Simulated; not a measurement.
# Timings for C4H10AlCl: r²SCAN, CCSD(T) and more

C4H10AlCl (SMILES C[CH](C)[Al]([CH3])[Cl]) has 16 atoms, and is taken here as neutral and with spin multiplicity 1. A run at the CCSD(T)/def2-SVP level (142 basis functions) took 21 s, on 2 threads of an Intel Xeon Platinum 8488C (Sapphire Rapids). Every run below took under a minute.

Neighbour distances: Al–Cl 2.14 Å, Al–C 1.96 to 1.98 Å, C–C 1.54 Å, C–H 1.10 Å. Single points, run with an electronic-structure code. Hardware for each run: 2 threads of an Intel Xeon Platinum 8488C (Sapphire Rapids).

| Method | Basis | Energy (hartree) | Correlation energy (hartree) | Wall time | Notes |
| --- | --- | --- | --- | --- | --- |
| MP2 | def2-TZVPP (348 functions) | −859.85053 | −0.97487 | 11 s | 14 frozen orbitals |
| CCSD(T) | def2-SVP (142 functions) | −859.33749 | −0.87335 | 21 s | 14 frozen orbitals |

No ratio is drawn from the two times, since the runs differ in settings.

Another geometry was used too. Neighbour distances: Al–Cl 2.04 Å, Al–C 1.99 to 2.03 Å, C–C 1.53 to 1.54 Å, C–H 1.09 to 1.10 Å. Single point, run with an electronic-structure code. Settings: def2-SVP (142 functions); no search from other starts. r²SCAN-D4 took 2.1 s on 2 threads of an Intel Xeon Platinum 8488C (Sapphire Rapids). Result: energy −860.66099 hartree.

The CCSD(T)/def2-SVP run was launched with `dft run input.yaml --threads 2 --pin off --max-ram 4350MiB --events-out events.jsonl --progress --plain --runs-dir runs`.

Times are wall-clock times, each measured once on a host shared with other jobs, which makes it rough. The program was a development build of December 2026, and later builds may differ in speed. Unless noted, its times include a search for a lower state from other starts. Results belong to these settings; their convergence is not shown here.
